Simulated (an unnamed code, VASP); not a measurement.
# Timings for HoNi2: PBE and r²SCAN

The system is a crystal of composition HoNi2. A run at the r²SCAN level (6 atoms, 4×4×4 k mesh) took 15 min in VASP, with 1 MPI rank on an Intel Xeon.

Starting cell: 6 atoms, space group Fd-3m, edges of 4.996 Å, angles of 60°, 14.70 Å³ per atom. Relaxation of cell and atoms, run with the unnamed code. Settings: plane waves to 690 eV with PAW (another set); a 4×4×4 k mesh; no spin polarisation; PBE. Result: relaxed volume 15.25 Å³/atom, no gap.

Another cell: 6 atoms, space group Fd-3m, edges of 5.043 Å, angles of 60°, 15.12 Å³ per atom. Single point, run with VASP 6.6.1. Settings: plane waves to 800 eV with PAW (Ho, Ni); a 4×4×4 k mesh; no spin polarisation. r²SCAN took 15 min with 1 MPI rank on an Intel Xeon. Result: no gap, pressure −1.2 GPa.

The time of r²SCAN includes a first step with PBE, which took 4.3 min.

Each step of the r²SCAN run was launched with `mpirun -np 1 vasp_std > vasp.out`.

Times are wall-clock times, each measured once on a host shared with other jobs, which makes it rough. The unnamed code was a development build of December 2026. Results belong to these settings; their convergence is not shown here.
